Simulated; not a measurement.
# Timings for C4H4Mg: HF and r²SCAN

C4H4Mg has 9 atoms, and is taken here as neutral and with spin multiplicity 1. A run at the r²SCAN-D4/def2-SVP level (94 basis functions) needed 6.4 s, on 1 thread of an Intel Xeon at 2.5 GHz (Skylake/Cascade Lake). Every run below took under ten seconds.

Neighbour distances: Mg–C 2.08 to 2.57 Å, C–C 1.28 to 1.31 Å, Mg–H 1.63 Å, C–H 1.08 Å. Single points, run with an electronic-structure code. Each one ran with 1 thread of an Intel Xeon at 2.5 GHz (Skylake/Cascade Lake).
- r²SCAN-D4 (def2-SVP, 94 functions; no search from other starts): 6.4 s; energy −354.47186 hartree
- HF (STO-3G, 33 functions): 1.4 s; energy −348.86770 hartree

No cost ratio is given, since the runs differ in settings. A busy host probably lengthened the run of r²SCAN-D4/def2-SVP.

The r²SCAN-D4/def2-SVP run was launched with `dft run input.yaml --threads 1 --pin off --max-ram 2610MiB --events-out events.jsonl --progress --plain --runs-dir runs`.

Each time is the wall time of a single run on a shared host, where other jobs can slow it. The program was a development build of December 2026, and later builds may differ in speed. Unless noted, its times include a search for a lower state from other starts. Results belong to these settings; their convergence is not shown here.
